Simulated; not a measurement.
# How long does r²SCAN take for HfH4?

The system is a crystal of composition HfH4. A run at the r²SCAN level (10 atoms, 8×8×10 k mesh) needed 25 s, on 1 thread of an Intel Xeon 6975P-C (Granite Rapids). Every run below took under five minutes.

Cell: 10 atoms, space group C2/m, edges of 4.873, 4.873 and 3.648 Å, angles of 111.2°, 111.2° and 87.2°, 7.49 Å³ per atom. Single points with forces and stress, run with an electronic-structure code. Settings: an 8×8×10 k mesh; no spin polarisation. Each run used 1 thread of an Intel Xeon 6975P-C (Granite Rapids).
- PBE (plane waves to 420 eV with PAW; also bands on a path, DOS, Bader charges and populations): 94 s; no gap, pressure 0.0 GPa, largest force 0.004 eV/Å
- r²SCAN (plane waves to 500 eV with PAW): 25 s; gap 0.27 eV, pressure −2.0 GPa, largest force 0.113 eV/Å

No cost ratio is given, since the runs differ in settings.

The r²SCAN run was launched with `dft run input.yaml --threads 1 --pin off --max-ram 2560MiB --backend cpu --events-out ev --progress --plain --runs-dir out`.

Times are wall-clock times, each measured once on a host shared with other jobs, which makes it rough. The program was a development build of December 2026, and later builds may differ in speed. Gaps are read on the k mesh, which can miss the band edges. The results hold for the settings shown, and need not be converged.
